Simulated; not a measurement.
# What PBE and G₀W₀@HSE06 cost for CaTiF6

The system is a crystal of composition CaTiF6. A run at the G₀W₀@HSE06 level (8 atoms, 4×4×4 k mesh) finished in 34 s, on one NVIDIA H100 GPU and 2 threads of an AMD EPYC 7R13 (Zen 3).

Cell: 8 atoms, space group R-3m, edges of 5.771 Å, angles of 60°, 16.99 Å³ per atom. Single points, run with an electronic-structure code. Settings: no spin polarisation.
- PBE (plane waves to 420 eV with PAW; 5×5×5 mesh; also forces and stress): 1.5 s on 2 threads of an Intel Xeon 6975P-C (Granite Rapids); gap 3.89 eV, pressure 1.1 GPa, largest force 1.537 eV/Å
- r²SCAN (plane waves to 500 eV with PAW; 4×4×4 mesh; also forces, stress and fields on a grid): 13 s on 2 threads of an Arm Neoverse N1; gap 4.33 eV, pressure −1.4 GPa, largest force 1.731 eV/Å
- HSE06 (plane waves to 420 eV with PAW; 4×4×4 mesh; also forces, stress and bands on a path): 28 s on one NVIDIA H100 GPU and 2 threads of an AMD EPYC 7R13 (Zen 3); gap 5.95 eV, pressure −1.7 GPa, largest force 1.932 eV/Å
- PBE0 (plane waves to 420 eV with PAW; 4×4×4 mesh; also forces, stress and bands on a path): 42 s on one NVIDIA H100 GPU and 2 threads of an AMD EPYC 7R13 (Zen 3); gap 6.74 eV, pressure −1.7 GPa, largest force 1.935 eV/Å
- G₀W₀@HSE06 (plane waves to 420 eV with PAW; 4×4×4 mesh; 308 empty bands; screening to 100 eV; contour deformation): 34 s on one NVIDIA H100 GPU and 2 threads of an AMD EPYC 7R13 (Zen 3); gap 8.63 eV

No ratio to PBE is drawn for the higher levels, since the runs differ in hardware and settings. The 8.63 eV of G₀W₀@HSE06 is a quasiparticle gap; its starting point has 5.95 eV. The forces show that the atoms are well away from equilibrium.

Starting cell: 8 atoms, space group Fm-3m, edges of 5.817 Å, angles of 120°, 120° and 90°, 17.39 Å³ per atom. Relaxation of cell and atoms, computed with an electronic-structure code. Settings: plane waves to 500 eV with PAW; a 6×6×6 k mesh; no spin polarisation. r²SCAN+rVV10 took 11 s on 4 threads of an AMD EPYC 9R45 (Zen 5). Result: relaxed volume 17.34 Å³/atom, gap 5.41 eV.

The r²SCAN+rVV10 run was launched with `dft run input.yaml --threads 4 --pin off --max-ram 4608MiB --backend cpu --events-out ev --progress --plain --runs-dir out`.

Times are wall-clock times, each measured once on a host shared with other jobs, which makes it rough. Other jobs may have used the GPU too. The program was a development build of December 2026, and later builds may differ in speed. Gaps are read on the k mesh, which can miss the band edges. Results belong to these settings; their convergence is not shown here.
